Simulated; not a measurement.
# Cs3Br2: results and run times by method

Cs3Br2 has 5 atoms, and is taken here as neutral and with spin multiplicity 2. A run at the CCSD(T)/def2-SVP level (136 basis functions) took 2.1 min, on 4 threads of an AMD EPYC 7B13 (Zen 3), building on an earlier run. Every run below took under five minutes.

Neighbour distances: Cs–Cs 5.27 to 5.77 Å, Cs–Br 3.33 to 3.35 Å. Single points, run with an electronic-structure code. Settings: unrestricted; no search from other starts; core potential; started from an earlier run. Hardware for each run: 4 threads of an AMD EPYC 7B13 (Zen 3).

| Method | Basis | Energy (hartree) | Correlation energy (hartree) | Dipole (D) | Wall time | Notes |
| --- | --- | --- | --- | --- | --- | --- |
| PBE-D4 | def2-TZVP (183 functions) | −5208.24732 | – | 1.64 | 6.0 s | also forces |
| revPBE-D4 | def2-TZVP (183 functions) | −5208.65072 | – | – | 6.0 s |  |
| r²SCAN-D4 | def2-TZVP (183 functions) | −5209.00713 | – | – | 12 s |  |
| B3LYP-D4 | def2-TZVP (183 functions) | −5209.08746 | – | – | 8.0 s |  |
| PBE0-D4 | def2-TZVP (183 functions) | −5208.41016 | – | – | 9.0 s |  |
| ωB97M-V | def2-TZVP (183 functions) | −5208.50589 | – | – | 29 s |  |
| MP2 | def2-TZVP (183 functions) | −5205.52827 | −0.87613 | – | 4.4 s | 18 frozen orbitals |
| CCSD(T) | def2-SVP (136 functions) | −5204.63713 | −0.61362 | – | 2.1 min | 18 frozen orbitals |

No ratio to PBE-D4/def2-TZVP is drawn for the higher levels, since the runs differ in settings.

The CCSD(T)/def2-SVP run was launched with `dft run in.yaml --threads 4 --pin off --events-out ev --progress --plain --max-ram 4787MiB`.

Each time is the wall time of a single run on a host shared with other jobs, which makes it rough. The program was a development build of December 2026, and later builds may differ in speed. The results hold for the settings shown, and need not be converged.
